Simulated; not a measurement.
# Timings for CH5NSSi: PBE, CCSD(T) and more

CH5NSSi (SMILES [SiH3]NC=S) has 9 atoms, and is taken here as neutral and with spin multiplicity 1. A run at the CCSD(T)/def2-TZVPP level (216 basis functions) finished in 91 s, on 2 threads of an Arm Neoverse V2. Every run below took under five minutes.

Neighbour distances include: C–S 1.63 Å, Si–N 1.75 Å, C–N 1.35 Å, Si–H 1.48 Å. Single points, computed with an electronic-structure code. Each one ran with 2 threads of an Arm Neoverse V2.

| Method | Basis | Energy (hartree) | Correlation energy (hartree) | HOMO–LUMO gap (eV) | Dipole (D) | Wall time | Notes |
| --- | --- | --- | --- | --- | --- | --- | --- |
| LDA | def2-TZVPP (216 functions) | −780.25901 | – | 2.95 | – | 1.6 s |  |
| revPBE-D4 | def2-TZVPP (216 functions) | −783.48210 | – | 3.04 | – | 2.5 s |  |
| B97M-V | def2-TZVPP (216 functions) | −783.43654 | – | 3.50 | – | 11 s |  |
| r²SCAN-D4 | def2-TZVPP (216 functions) | −783.51364 | – | 3.37 | 3.87 | 6.5 s | also forces |
| HSE06-D4 | def2-TZVPP (216 functions) | −783.23111 | – | 4.34 | – | 4.1 s |  |
| LC-ωPBE | def2-TZVPP (216 functions) | −783.34658 | – | 10.04 | – | 3.3 s |  |
| PBE0-D4 | def2-TZVPP (216 functions) | −783.25057 | – | 5.12 | – | 3.5 s |  |
| B2PLYP | def2-TZVPP (216 functions) | −783.29456 | – | – | – | 8.5 s | 12 frozen orbitals |
| MP2 | def2-QZVPP (404 functions) | −782.50473 | −0.71329 | – | – | 24 s | 12 frozen orbitals |
| RPA@PBE | def2-TZVPP (216 functions) | −782.84128 | −1.13013 | – | – | 6.5 s | 12 frozen orbitals |
| CCSD(T) | def2-TZVPP (216 functions) | −782.50561 | −0.73917 | – | – | 91 s | 12 frozen orbitals |

At the same numerical settings on the same kind of machine, B2PLYP/def2-TZVPP took about 5.5 times as long as LDA/def2-TZVPP, RPA@PBE/def2-TZVPP about 4.2 times and CCSD(T)/def2-TZVPP about 59 times. No ratio to LDA/def2-TZVPP is drawn for r²SCAN-D4/def2-TZVPP or MP2/def2-QZVPP, since the runs differ in settings.

Neighbour distances at the start include: C–S 1.63 Å, Si–N 1.77 Å, C–N 1.33 Å, Si–H 1.46 to 1.47 Å. Geometry optimisations, run with an electronic-structure code.

| Method | Basis | Energy (hartree) | Dipole (D) | Wall time | Hardware | Notes |
| --- | --- | --- | --- | --- | --- | --- |
| PBE | 6-31G (54 functions) | −783.00111 | 4.26 | 34 s | 1 thread, AMD EPYC 7R43 (Zen 3) |  |
| r²SCAN-D4 | 6-31G* (78 functions) | −783.41417 | 3.90 | 22 s | 2 threads, Intel Xeon Platinum 8488C (Sapphire Rapids) | unrestricted |
| B3LYP-D4 | STO-3G (33 functions) | −774.59061 | 2.69 | 20 s | 1 thread, Arm Neoverse V1 |  |

No ratio to PBE/6-31G is drawn for r²SCAN-D4/6-31G* or B3LYP-D4/STO-3G, since the runs differ in hardware and settings.

The CCSD(T)/def2-TZVPP run was launched with `dft run in.yaml --threads 2 --pin off --events-out ev --progress --plain --max-ram 4352MiB`.

Times are wall-clock times, each measured once on a host shared with other jobs, which makes it rough. The program was a development build of December 2026, and later builds may differ in speed. Unless noted, its times include a search for a lower state from other starts. The results hold for the settings shown, and need not be converged.
